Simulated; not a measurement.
# Timings for C2H9GaS: r²SCAN, CCSD(T) and more

C2H9GaS (SMILES C[SH+][GaH2-][CH3]) has 13 atoms, and is taken here as neutral and with spin multiplicity 1. A run at the CCSD(T)/def2-SVP level (123 basis functions) finished in 21 s, on 2 threads of an Arm Neoverse V2.

Neighbour distances include: Ga–S 2.58 Å, Ga–C 1.99 Å, C–S 1.81 Å, Ga–H 1.58 Å. Single points, computed with an electronic-structure code. Each one ran with 2 threads of an Arm Neoverse V2.

| Method | Basis | Energy (hartree) | Correlation energy (hartree) | Wall time | Notes |
| --- | --- | --- | --- | --- | --- |
| MP2 | def2-TZVPP (278 functions) | −2402.58357 | −0.79911 | 9.9 s | 16 frozen orbitals |
| CCSD(T) | def2-SVP (123 functions) | −2402.04743 | −0.73965 | 21 s | 16 frozen orbitals |

No ratio is drawn from the two times, since the runs differ in settings.

Another geometry was used too. Neighbour distances include: Ga–S 2.55 Å, Ga–C 2.02 Å, C–S 1.82 Å, Ga–H 1.55 to 1.56 Å. Single point, computed with an electronic-structure code. Settings: def2-SVP (123 functions); no search from other starts. r²SCAN-D4 took 4.5 s on 2 threads of an Arm Neoverse N1. Result: energy −2404.14160 hartree, HOMO–LUMO gap 5.88 eV.

The CCSD(T)/def2-SVP run was launched with `dft run input.yaml --threads 2 --pin off --max-ram 5220MiB --events-out events.jsonl --progress --plain --runs-dir runs`.

Times are wall-clock times, each measured once on a shared host, where other jobs can slow it. The times of the program are those of a development build of December 2026. Unless noted, its times include a search for a lower state from other starts. Results belong to these settings; their convergence is not shown here.
